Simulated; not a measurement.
# C2O2W: results and run times by method

C2O2W has 5 atoms, and is taken here with a charge of +1 and with spin multiplicity 2. A run at the PBE0-D4/def2-SVP level (88 basis functions) finished in 53 s, on 4 threads of an Arm Neoverse V2.

Neighbour distances: W–C 2.11 Å, C–O 1.12 Å. Single points, computed with an electronic-structure code. Settings: unrestricted; core potential. Each run used 4 threads of an Arm Neoverse V2.

| Method | Basis | Energy (hartree) | Wall time | Notes |
| --- | --- | --- | --- | --- |
| LDA | def2-TZVPP | −291.56254 | 56 s |  |
| PBE-D4 | def2-TZVPP | −293.26056 | 82 s |  |
| r²SCAN-D4 | def2-TZVPP | −293.38953 | 82 s |  |
| B3LYP-D4 | def2-TZVPP | −293.48960 | 73 s |  |
| PBE0-D4 | def2-SVP (88 functions) | −292.92198 | 53 s |  |
| ωB97M-V | def2-TZVPP | −293.31468 | 15 min |  |
| B2PLYP | def2-TZVPP | −293.18881 | 6.1 min | 4 frozen orbitals |

No ratio to PBE-D4/def2-TZVPP is drawn for the higher levels, because of different settings or searches for a lower state. ⟨S²⟩ of the unrestricted determinant reaches 2.41, against 0.75 for a pure spin state.

The PBE0-D4/def2-SVP run was launched with `dft run input.yaml --threads 4 --pin off --max-ram 10240MiB --backend cpu --events-out ev --progress --plain --runs-dir out`.

Each time is the wall time of a single run on a shared host, where other jobs can slow it. The program was a development build of December 2026, and later builds may differ in speed. Unless noted, its times include a search for a lower state from other starts. The results hold for the settings shown, and need not be converged.
